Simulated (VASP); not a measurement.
# How long does r²SCAN take for PuCrF6?

The system is a crystal of composition PuCrF6. A run at the r²SCAN level (8 atoms, 6×6×6 k mesh) needed 23 min in VASP, with 4 MPI ranks on an Intel Xeon Platinum 8375C (Ice Lake).

Cell: 8 atoms, space group Fm-3m, edges of 5.958 Å, angles of 60°, 18.69 Å³ per atom. Single points with forces and stress, computed with VASP 6.6.1. Settings: a 6×6×6 k mesh.

| Method | Basis | Gap (eV) | Pressure (GPa) | Largest force (eV/Å) | Net moment (μB) | Wall time | Hardware | Notes |
| --- | --- | --- | --- | --- | --- | --- | --- | --- |
| PBE | PAW (Cr_pv, F, Pu), 600 eV | none | −3.6 | 0.307 | – | 4.1 min | 1 MPI rank, Intel Xeon 6975P-C (Granite Rapids) | no spin polarisation |
| r²SCAN | PAW (Cr_pv, F, Pu), 800 eV | none | −3.5 | 0.151 | 4.78 | 23 min | 4 MPI ranks, Intel Xeon Platinum 8375C (Ice Lake) | spin-polarised; also populations and fields on a grid |

No cost ratio is given, since the runs differ in hardware and settings. The time of r²SCAN includes a first step with PBE, which took 7.6 min.

Each step of the r²SCAN run was launched with `mpirun -np 4 vasp_std > vasp.out`.

Times are wall-clock times, each measured once on a host shared with other jobs, which makes it rough. Some runs may not have reached the lowest state. The results hold for the settings shown, and need not be converged.
